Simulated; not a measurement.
# What PBE and PBE0 cost for Mg4Te3

Mg4Te3 has 7 atoms, and is taken here as neutral and with spin multiplicity 1. A run at the PBE0-D4/def2-TZVP level (278 basis functions) took 13 s, on 4 threads of an Arm Neoverse V1. Every run below took under a minute.

Neighbour distances: Mg–Te 2.73 to 2.85 Å, Mg–Mg 3.13 to 3.24 Å. Single points, run with an electronic-structure code. Settings: def2-TZVP (278 functions); no search from other starts; core potential. Hardware for each run: 4 threads of an Arm Neoverse V1.

| Method | Energy (hartree) | HOMO–LUMO gap (eV) | Wall time | Notes |
| --- | --- | --- | --- | --- |
| PBE-D4 | −1604.19670 | 0.91 | 6.5 s | started from an earlier run |
| PBE0-D4 | −1604.32741 | 1.98 | 13 s |  |
| ωB97X-V | −1604.48819 | 5.03 | 34 s | started from an earlier run |

No ratio to PBE-D4 is drawn for PBE0-D4 or ωB97X-V, because of different settings or a start from an earlier run.

The PBE0-D4 run was launched with `dft run in.yaml --threads 4 --pin off --events-out ev --progress --plain --max-ram 4787MiB`.

Times are wall-clock times, each measured once on a shared host, where other jobs can slow it. The times of the program are those of a development build of December 2026. The results hold for the settings shown, and need not be converged.
